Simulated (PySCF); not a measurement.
# What ωB97X-D and PBE0 cost for C7H15B

C7H15B (SMILES CB(C)CC=C(C)C) has 23 atoms, and is taken here as neutral and with spin multiplicity 1. An NMR calculation at the PBE0/pcSseg-1 level (211 basis functions) took 88 s in PySCF, on 1 thread of an Intel Xeon at 2.7 GHz.

Neighbour distances: C–C 1.34 to 1.50 Å, B–C 1.57 to 1.59 Å, C–H 1.10 to 1.11 Å. NMR calculations, computed with PySCF 2.14.0 (with in-house routines). Settings: pcSseg-1 (211 functions); density fitting. Each run used 1 thread of an Intel Xeon at 2.7 GHz.

| Method | Mean C shielding (ppm) | Mean H shielding (ppm) | HOMO–LUMO gap (eV) | Wall time | Notes |
| --- | --- | --- | --- | --- | --- |
| PBE0 | 130.0 | 29.62 | 6.15 | 88 s | also field gradients and fields on a grid |
| ωB97X-D | 130.6 | 29.78 | 9.87 | 66 s |  |

No ratio is drawn from the two times, since the runs differ in settings.

Each time is the wall time of a single run on a host shared with other jobs, which makes it rough. Results belong to these settings; their convergence is not shown here.
